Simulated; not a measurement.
# CH3ClO2Zn at 11 levels of theory: results, times and hardware

CH3ClO2Zn (SMILES [OH][Zn][CH](O)Cl) has 8 atoms, and is taken here as neutral and with spin multiplicity 1. A run at the CCSD(T)/def2-TZVPP level (241 basis functions) took 5.5 min, on 4 threads of an Arm Neoverse N1. Every run below took under ten minutes.

Neighbour distances include: Zn–O 1.77 Å, Zn–C 1.95 Å, C–Cl 1.84 Å, C–O 1.38 Å. Single points, computed with an electronic-structure code. Each run used 4 threads of an Arm Neoverse N1.

| Method | Basis | Energy (hartree) | Correlation energy (hartree) | HOMO–LUMO gap (eV) | Dipole (D) | Wall time | Notes |
| --- | --- | --- | --- | --- | --- | --- | --- |
| LDA | def2-TZVPP (241 functions) | −2424.25546 | – | 4.75 | – | 2.1 s |  |
| BLYP-D4 | def2-TZVPP (241 functions) | −2430.11977 | – | 4.68 | – | 3.5 s |  |
| B97M-V | def2-TZVPP (241 functions) | −2429.53394 | – | 5.14 | – | 16 s |  |
| r²SCAN-D4 | def2-TZVPP (241 functions) | −2429.92265 | – | 5.31 | 2.91 | 9.0 s | also forces |
| CAM-B3LYP-D4 | def2-TZVPP (241 functions) | −2430.12326 | – | 9.08 | – | 7.0 s |  |
| HSE06-D4 | def2-TZVPP (241 functions) | −2429.43979 | – | 6.11 | – | 7.0 s |  |
| PBE0-D4 | def2-TZVPP (241 functions) | −2429.45798 | – | 6.87 | – | 5.5 s |  |
| B2PLYP | def2-TZVPP (241 functions) | −2429.52035 | – | – | – | 10 s | 17 frozen orbitals |
| MP2 | def2-QZVPP (431 functions) | −2428.25636 | −1.46112 | – | – | 33 s | 17 frozen orbitals |
| RPA@PBE | def2-TZVPP (241 functions) | −2428.59088 | −1.94978 | – | – | 8.5 s | 17 frozen orbitals |
| CCSD(T) | def2-TZVPP (241 functions) | −2428.10854 | −1.37766 | – | – | 5.5 min | 17 frozen orbitals |

With matching settings and hardware, B2PLYP/def2-TZVPP took about 4.7 times as long as LDA/def2-TZVPP, RPA@PBE/def2-TZVPP about 4.0 times and CCSD(T)/def2-TZVPP about 160 times. No ratio to LDA/def2-TZVPP is drawn for r²SCAN-D4/def2-TZVPP or MP2/def2-QZVPP, since the runs differ in settings.

The CCSD(T)/def2-TZVPP run was launched with `dft run in.yaml --threads 4 --pin off --events-out ev --progress --plain --max-ram 10444MiB`.

Times are wall-clock times, each measured once on a shared host, where other jobs can slow it. The program was a development build of December 2026, and later builds may differ in speed. Unless noted, its times include a search for a lower state from other starts. The results hold for the settings shown, and need not be converged.
